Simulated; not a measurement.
# What HF and B3LYP cost for ZrN2H5ClF2

ZrN2H5ClF2 has 11 atoms, and is taken here as neutral and with spin multiplicity 1. A geometry optimisation at the B3LYP/def2-SVP level (130 basis functions) finished in 25 s, on 4 threads of an Arm Neoverse V1.

Neighbour distances at the start: Zr–F 1.92 to 1.97 Å, Zr–N 2.03 Å, Cl–H 1.33 Å, N–H 1.02 Å. No bond of normal length joins ZrN2H4F2 and HCl, which come within 2.11 Å. Geometry optimisation, computed with an electronic-structure code. Settings: def2-SVP (130 functions); core potential. B3LYP took 25 s on 4 threads of an Arm Neoverse V1. Result: energy −819.35996 hartree, dipole 2.01 D.

Neighbour distances at the start: Zr–F 1.91 to 1.92 Å, Zr–N 2.03 to 2.16 Å, Cl–H 1.33 Å, N–H 1.01 Å. No bond of normal length joins ZrN2H4F2 and HCl, which come within 2.26 Å. Geometry optimisation, run with an electronic-structure code. Settings: def2-SVP (130 functions); core potential. HF took 22 s on 2 threads of an Intel Xeon Platinum 8488C (Sapphire Rapids). Result: energy −816.58037 hartree, dipole 2.63 D.

The B3LYP run was launched with `dft run input.yaml --threads 4 --pin off --max-ram 5120MiB --backend cpu --events-out ev --progress --plain --runs-dir out`.

Times are wall-clock times, each measured once on a shared host, where other jobs can slow it. The times of the program are those of a development build of December 2026. Unless noted, its times include a search for a lower state from other starts. The results hold for the settings shown, and need not be converged.
